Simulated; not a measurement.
# How long does CCSD(T) take for BSiOF?

BSiOF has 4 atoms, and is taken here as neutral and with spin multiplicity 1. A run at the CCSD(T)/def2-TZVPP level (135 basis functions) finished in 21 s, on 1 thread of an Intel Xeon at 2.5 GHz (Skylake/Cascade Lake). Every run below took under a minute.

Neighbour distances: Si–F 1.62 Å, Si–O 1.71 Å, B–O 1.29 Å. Single points, computed with an electronic-structure code. Each one ran with 1 thread of an Intel Xeon at 2.5 GHz (Skylake/Cascade Lake).
- PBE0 (def2-TZVPD, 160 functions; also forces): 9.3 s; energy −489.20917 hartree, HOMO–LUMO gap 3.98 eV, dipole 3.12 D
- CCSD(T) (def2-TZVPP, 135 functions; 8 frozen orbitals): 21 s; energy −488.76387 hartree, correlation energy −0.68599 hartree

No ratio is drawn from the two times, since the runs differ in settings.

Another geometry was used too. Neighbour distances: Si–F 1.63 Å, Si–O 1.64 Å, B–O 1.25 Å. Single point, run with an electronic-structure code. Settings: def2-SVP (60 functions); no search from other starts. r²SCAN-D4 took 2.3 s on 1 thread of an Intel Xeon at 2.5 GHz (Skylake/Cascade Lake). Result: energy −489.05679 hartree.

The CCSD(T)/def2-TZVPP run was launched with `dft run input.yaml --threads 1 --pin off --max-ram 2610MiB --events-out events.jsonl --progress --plain --runs-dir runs`.

Each time is the wall time of a single run on a shared host, where other jobs can slow it. The times of the program are those of a development build of December 2026. Unless noted, its times include a search for a lower state from other starts. Results belong to these settings; their convergence is not shown here.
